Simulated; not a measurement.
What PBE and PBE0 cost for C13H28O4Se

C13H28O4Se has 46 atoms, and is taken here with a charge of +1 and with spin multiplicity 2. A run at the PBE0-D4/def2-TZVP level (743 basis functions) needed 11 s, on one NVIDIA H100 GPU and 2 threads of an AMD EPYC 7R13 (Zen 3). Every run below took under a minute.

Neighbour distances include: C–Se 1.98 Å, C–O 1.41 to 1.43 Å, C–C 1.53 Å, Se–H 1.49 Å. Single points, run with an electronic-structure code. Settings: def2-TZVP (743 functions); unrestricted; no search from other starts; density fitting. Hardware for each run: one NVIDIA H100 GPU and 2 threads of an AMD EPYC 7R13 (Zen 3).

Method      Energy (hartree)  Wall time  Notes
PBE-D4      −3213.32096       8.0 s      started from an earlier run
PBE0-D4     −3213.44398       11 s
r²SCAN0-D4  −3214.07254       12 s       started from an earlier run

No ratio to PBE-D4 is drawn for PBE0-D4 or r²SCAN0-D4, because of different settings or a start from an earlier run.

The PBE0-D4 run was launched with:
    dft run in.yaml --threads 2 --pin off --events-out ev --progress --plain --max-ram 22528MiB --backend cuda --devices 0, --max-vram 18GiB

Times are wall-clock times, each measured once on a host shared with other jobs, which makes it rough. Other jobs may have used the GPU too. The times of the program are those of a development build of December 2026. Results belong to these settings; their convergence is not shown here.
